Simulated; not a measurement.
# C4HK at 2 levels of theory: results, times and hardware

C4HK has 6 atoms, and is taken here as neutral and with spin multiplicity 1. A run at the r²SCAN-D4/def2-SVP level (85 basis functions) took 1.4 s, on 2 threads of an Arm Neoverse V2. Every run below took under ten seconds.

Neighbour distances: K–C 2.48 to 3.33 Å, C–C 1.42 to 1.75 Å, C–H 1.07 Å. Single points, run with an electronic-structure code. Each one ran with 2 threads of an Arm Neoverse V2.

| Method | Basis | Energy (hartree) | Wall time | Notes |
| --- | --- | --- | --- | --- |
| r²SCAN-D4 | def2-SVP (85 functions) | −752.38459 | 1.4 s | no search from other starts |
| HF | STO-3G (34 functions) | −742.94680 | 0.12 s |  |

No ratio is drawn from the two times, since the runs differ in settings.

The r²SCAN-D4/def2-SVP run was launched with `dft run input.yaml --threads 2 --pin off --max-ram 4350MiB --events-out events.jsonl --progress --plain --runs-dir runs`.

Each time is the wall time of a single run on a host shared with other jobs, which makes it rough. The program was a development build of December 2026, and later builds may differ in speed. Unless noted, its times include a search for a lower state from other starts. Results belong to these settings; their convergence is not shown here.
